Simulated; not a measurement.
# What PBE and r²SCAN cost for SnBi2O5

The system is a crystal of composition SnBi2O5. A run at the r²SCAN level (8 atoms, 12×12×12 k mesh) finished in 2.1 min, on 1 thread of an Arm Neoverse V2.

Cell: 8 atoms, space group R-3m, edges of 9.188 Å, angles of 24°, 14.12 Å³ per atom. Single points, run with an electronic-structure code. Settings: a 12×12×12 k mesh; no spin polarisation. Each run used 1 thread of an Arm Neoverse V2.

| Method | Basis | Gap (eV) | Pressure (GPa) | Largest force (eV/Å) | Wall time | Notes |
| --- | --- | --- | --- | --- | --- | --- |
| PBE | PAW, 420 eV | 1.49 | – | – | 72 s | started from an earlier run; also bands on a path |
| r²SCAN | PAW, 500 eV | 1.76 | −5.5 | 0.287 | 2.1 min | also forces and stress |

No cost ratio is given, since the runs differ in settings.

The r²SCAN run was launched with `dft run input.yaml --threads 1 --pin off --max-ram 2560MiB --backend cpu --events-out ev --progress --plain --runs-dir out`.

Each time is the wall time of a single run on a host shared with other jobs, which makes it rough. The program was a development build of December 2026, and later builds may differ in speed. Gaps are read on the k mesh, which can miss the band edges. The results hold for the settings shown, and need not be converged.
